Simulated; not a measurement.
# How long does r²SCAN take for Cr3Rh?

The system is a crystal of composition Cr3Rh. A run at the r²SCAN level (4 atoms, 12×12×12 k mesh) finished in 21 s, on 1 thread of an Arm Neoverse V1. Every run below took under five minutes.

Cell: 4 atoms, space group Pm-3m, edges of 3.673 Å, angles of 90°, 12.39 Å³ per atom. Single points with forces and stress, computed with an electronic-structure code. Settings: a 12×12×12 k mesh. Hardware for each run: 1 thread of an Arm Neoverse V1.

| Method | Basis | Gap (eV) | Pressure (GPa) | Wall time | Notes |
| --- | --- | --- | --- | --- | --- |
| PBE | PAW, 420 eV | none | 0.0 | 2.1 min | spin-polarised; also populations |
| r²SCAN | PAW, 500 eV | none | −5.7 | 21 s | no spin polarisation |

No cost ratio is given, since the runs differ in settings.

The r²SCAN run was launched with `dft run input.yaml --threads 1 --pin off --max-ram 2560MiB --backend cpu --events-out ev --progress --plain --runs-dir out`.

Each time is the wall time of a single run on a host shared with other jobs, which makes it rough. The times of the program are those of a development build of December 2026. Some runs may not have reached the lowest state. Results belong to these settings; their convergence is not shown here.
